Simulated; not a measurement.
B4P5 at 6 levels of theory: results, times and hardware

B4P5 has 9 atoms, and is taken here with a charge of −1 and with spin multiplicity 1. A run at the CCSD(T)/def2-SVPD level (200 basis functions) needed 81 s, on 4 threads of an Arm Neoverse V1, building on an earlier run. Every run below took under five minutes.

Neighbour distances: P–P 2.21 to 2.54 Å, B–P 1.83 to 2.29 Å, B–B 1.62 to 1.65 Å. Single points, computed with an electronic-structure code. Settings: no search from other starts; started from an earlier run. Each run used 4 threads of an Arm Neoverse V1.

Method     Basis                       Energy (hartree)  Correlation energy (hartree)  HOMO–LUMO gap (eV)  Wall time  Notes
PBE-D4     def2-TZVPD (363 functions)  −1805.38948       –                             1.90                12 s       also forces
r²SCAN-D4  def2-TZVPD (363 functions)  −1806.09248       –                             2.18                19 s
HF         def2-TZVPD (363 functions)  −1802.36177       –                             6.65                14 s
PBE0-D4    def2-TZVPD (363 functions)  −1805.51687       –                             3.28                22 s
RPA@PBE    def2-SVPD (200 functions)   −1803.20870       −1.60442                      –                   7.0 s      29 frozen orbitals
CCSD(T)    def2-SVPD (200 functions)   −1802.82116       −1.13747                      –                   81 s       29 frozen orbitals

No ratio to PBE-D4/def2-TZVPD is drawn for the higher levels, since the runs differ in settings.

The CCSD(T)/def2-SVPD run was launched with:
    dft run in.yaml --threads 4 --pin off --events-out ev --progress --plain --max-ram 4787MiB

Times are wall-clock times, each measured once on a shared host, where other jobs can slow it. The program was a development build of December 2026, and later builds may differ in speed. Results belong to these settings; their convergence is not shown here.
